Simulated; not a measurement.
Timings for C2H5LiO: HF and r²SCAN

C2H5LiO has 9 atoms, and is taken here as neutral and with spin multiplicity 1. A run at the r²SCAN-D4/def2-SVP level (76 basis functions) needed 2.0 s, on 1 thread of an Arm Neoverse V2. Every run below took under ten seconds.

Neighbour distances include: C–O 1.39 Å, C–C 1.45 Å, Li–O 1.88 Å, Li–C 2.29 Å. Single points, run with an electronic-structure code. Hardware for each run: 1 thread of an Arm Neoverse V2.

Method     Basis                    Energy (hartree)  Wall time  Notes
r²SCAN-D4  def2-SVP (76 functions)  −161.64489        2.0 s      no search from other starts
HF         STO-3G (25 functions)    −158.83058        0.14 s

No cost ratio is given, since the runs differ in settings.

The r²SCAN-D4/def2-SVP run was launched with:
    dft run input.yaml --threads 1 --pin off --max-ram 2610MiB --events-out events.jsonl --progress --plain --runs-dir runs

Times are wall-clock times, each measured once on a shared host, where other jobs can slow it. The times of the program are those of a development build of December 2026. Unless noted, its times include a search for a lower state from other starts. Results belong to these settings; their convergence is not shown here.
